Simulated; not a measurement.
# How long does CCSD(T) take for C10H10Cl4N2Zr?

C10H10Cl4N2Zr has 27 atoms, and is taken here as neutral and with spin multiplicity 1. A run at the CCSD(T)/def2-SVP level (321 basis functions) needed 47 s, on one NVIDIA H100 GPU and 2 threads of an AMD EPYC 7R13 (Zen 3), building on an earlier run. Every run below took under a minute.

Neighbour distances include: Zr–Cl 2.38 to 2.44 Å, Zr–N 2.45 to 2.46 Å, C–N 1.35 Å, C–C 1.40 Å. Single points, computed with an electronic-structure code. Settings: no search from other starts. Each run used one NVIDIA H100 GPU and 2 threads of an AMD EPYC 7R13 (Zen 3).

| Method | Basis | Energy (hartree) | Correlation energy (hartree) | HOMO–LUMO gap (eV) | Wall time | Notes |
| --- | --- | --- | --- | --- | --- | --- |
| PBE-D4 | def2-SVP (321 functions) | −2382.55891 | – | 3.44 | 3.4 s | core potential; started from an earlier run |
| r²SCAN-D4 | def2-TZVP (620 functions) | −2384.68644 | – | 3.94 | 5.5 s | density fitting; core potential; started from an earlier run |
| HF | STO-3G (133 functions) | −5809.43124 | – | 12.99 | 1.9 s |  |
| PBE0-D4 | def2-SVP (321 functions) | −2382.72103 | – | 5.60 | 3.8 s | core potential; started from an earlier run |
| MP2 | def2-TZVP (620 functions) | −2381.55183 | −3.02650 | – | 7.5 s | 32 frozen orbitals; core potential; started from an earlier run |
| CCSD(T) | def2-SVP (321 functions) | −2379.98798 | −2.61859 | – | 47 s | 32 frozen orbitals; core potential; started from an earlier run |

No ratio to PBE-D4/def2-SVP is drawn for the higher levels, because of different settings or a start from an earlier run.

The CCSD(T)/def2-SVP run was launched with `dft run in.yaml --threads 2 --pin off --events-out ev --progress --plain --max-ram 22528MiB --backend cuda --devices 0, --max-vram 18GiB`.

Times are wall-clock times, each measured once on a shared host, where other jobs can slow it. Other jobs may have used the GPU too. The program was a development build of December 2026, and later builds may differ in speed. Results belong to these settings; their convergence is not shown here.
